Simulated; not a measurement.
# The cost of calculations on Si2H3BrF2

Si2H3BrF2 has 8 atoms, and is taken here as neutral and with spin multiplicity 1. A run at the r²SCAN-D4/def2-SVP level (111 basis functions) took 2.8 s, on 2 threads of an Intel Xeon Platinum 8259CL (Cascade Lake). Every run below took under ten seconds.

Neighbour distances: Si–Br 2.28 Å, Si–F 1.60 Å, Si–H 1.44 to 1.48 Å. No bond of normal length joins SiHBr and SiH2F2, which come within 2.97 Å. Single points, run with an electronic-structure code. Each one ran with 2 threads of an Intel Xeon Platinum 8259CL (Cascade Lake).

| Method | Basis | Energy (hartree) | HOMO–LUMO gap (eV) | Wall time | Notes |
| --- | --- | --- | --- | --- | --- |
| r²SCAN-D4 | def2-SVP (111 functions) | −3353.91980 | 2.36 | 2.8 s | no search from other starts |
| HF | STO-3G (49 functions) | −3313.70069 | – | 0.48 s |  |

No cost ratio is given, since the runs differ in settings.

The r²SCAN-D4/def2-SVP run was launched with `dft run input.yaml --threads 2 --pin off --max-ram 4350MiB --events-out events.jsonl --progress --plain --runs-dir runs`.

Each time is the wall time of a single run on a host shared with other jobs, which makes it rough. The program was a development build of December 2026, and later builds may differ in speed. Unless noted, its times include a search for a lower state from other starts. Results belong to these settings; their convergence is not shown here.
